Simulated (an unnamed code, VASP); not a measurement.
# MgAl at 3 levels of theory: results, times and hardware

The system is a crystal of composition MgAl. A run at the r²SCAN level (2 atoms, 14×14×14 k mesh) needed 2.5 min in VASP, with 1 MPI rank on an Intel Xeon Platinum 8559C (Emerald Rapids).

Cell: 2 atoms, space group Pm-3m, edges of 3.380 Å, angles of 90°, 19.30 Å³ per atom. Single points, run with VASP 6.6.1. Settings: plane waves to 520 eV with PAW (Al, Mg); no spin polarisation.
- LDA (6×6×6 mesh): 5.3 s with 1 MPI rank on an Intel Xeon Platinum 8375C (Ice Lake); no gap, pressure −1.9 GPa
- PBE (8×8×8 mesh): 10 s with 1 MPI rank on an Intel Xeon Platinum 8488C (Sapphire Rapids); no gap, pressure 0.6 GPa
- r²SCAN (14×14×14 mesh): 2.5 min with 1 MPI rank on an Intel Xeon Platinum 8559C (Emerald Rapids); no gap, pressure −1.2 GPa

No ratio to PBE is drawn for r²SCAN, since the runs differ in hardware and settings. The time of r²SCAN includes a first step with PBE, which took 22 s.

Starting cell: 2 atoms, space group Pm-3m, edges of 3.426 Å, angles of 90°, 20.10 Å³ per atom. Relaxation of cell and atoms, run with the unnamed code. Settings: plane waves to 500 eV with PAW; a 12×12×12 k mesh; no spin polarisation; r²SCAN. Result: relaxed volume 18.92 Å³/atom, no gap.

Each step of the r²SCAN (VASP) run was launched with `mpirun -np 1 vasp_std > vasp.out`.

Times are wall-clock times, each measured once on a shared host, where other jobs can slow it. Results belong to these settings; their convergence is not shown here.
